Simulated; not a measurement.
# Timings for H3TeBr: PBE, CCSD(T) and more

H3TeBr (SMILES Br.[TeH2]) has 5 atoms, and is taken here as neutral and with spin multiplicity 1. A run at the CCSD(T)/def2-TZVPPD level (167 basis functions) needed 43 s, on 4 threads of an Arm Neoverse V1.

Neighbour distances: Te–H 1.66 Å, Br–H 1.44 Å. No bond of normal length joins HBr and H2Te, which come within 2.67 Å. Single points, run with an electronic-structure code. Settings: core potential. Each run used 4 threads of an Arm Neoverse V1.

| Method | Basis | Energy (hartree) | Correlation energy (hartree) | HOMO–LUMO gap (eV) | Wall time | Notes |
| --- | --- | --- | --- | --- | --- | --- |
| BLYP-D4 | def2-TZVPPD (167 functions) | −2843.94932 | – | – | 1.5 s |  |
| PBE-D4 | def2-TZVPPD (167 functions) | −2843.57764 | – | – | 1.2 s |  |
| B97M-V | def2-TZVPPD (167 functions) | −2843.50269 | – | – | 5.5 s |  |
| r²SCAN-D4 | def2-TZVPPD (167 functions) | −2844.06183 | – | – | 2.5 s |  |
| B3LYP-D4 | def2-TZVPPD (167 functions) | −2844.10471 | – | – | 2.1 s |  |
| PBE0-D4 | def2-TZVPPD (167 functions) | −2843.68635 | – | 5.97 | 1.8 s |  |
| ωB97M-V | def2-TZVPPD (167 functions) | −2843.78677 | – | – | 6.0 s |  |
| B2PLYP | def2-TZVPPD (167 functions) | −2843.41101 | – | – | 3.2 s | 13 frozen orbitals |
| MP2 | def2-QZVPPD (288 functions) | −2842.45784 | −1.25271 | – | 6.5 s | 13 frozen orbitals |
| CCSD(T) | def2-TZVPPD (167 functions) | −2841.94785 | −0.79358 | – | 43 s | 13 frozen orbitals |

At the same numerical settings on the same kind of machine, ωB97M-V/def2-TZVPPD took about 4.8 times as long as PBE-D4/def2-TZVPPD, B2PLYP/def2-TZVPPD about 2.6 times and CCSD(T)/def2-TZVPPD about 34 times. No ratio to PBE-D4/def2-TZVPPD is drawn for MP2/def2-QZVPPD, since the runs differ in settings.

The CCSD(T)/def2-TZVPPD run was launched with `dft run in.yaml --threads 4 --pin off --events-out ev --progress --plain --max-ram 9574MiB`.

Each time is the wall time of a single run on a shared host, where other jobs can slow it. The times of the program are those of a development build of December 2026. Unless noted, its times include a search for a lower state from other starts. Results belong to these settings; their convergence is not shown here.
